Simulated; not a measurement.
# CH2AgOZn at 2 levels of theory: results, times and hardware

CH2AgOZn has 6 atoms, and is taken here with a charge of −1 and with spin multiplicity 1. A run at the r²SCAN-D4/def2-SVPD level (127 basis functions) needed 3.3 s, on 2 threads of an Arm Neoverse V2. Every run below took under ten seconds.

Neighbour distances: Ag–Zn 2.54 Å, Ag–C 1.92 Å, C–O 1.19 Å, Ag–H 1.61 Å. Single points, computed with an electronic-structure code. Each one ran with 2 threads of an Arm Neoverse V2.

| Method | Basis | Energy (hartree) | Wall time | Notes |
| --- | --- | --- | --- | --- |
| r²SCAN-D4 | def2-SVPD (127 functions) | −2040.51046 | 3.3 s | no search from other starts; core potential |
| HF | STO-3G (57 functions) | −7016.04848 | 7.8 s |  |

No ratio is drawn from the two times, since the runs differ in settings.

The r²SCAN-D4/def2-SVPD run was launched with `dft run input.yaml --threads 2 --pin off --max-ram 4350MiB --events-out events.jsonl --progress --plain --runs-dir runs`.

Times are wall-clock times, each measured once on a host shared with other jobs, which makes it rough. The times of the program are those of a development build of December 2026. Unless noted, its times include a search for a lower state from other starts. Results belong to these settings; their convergence is not shown here.
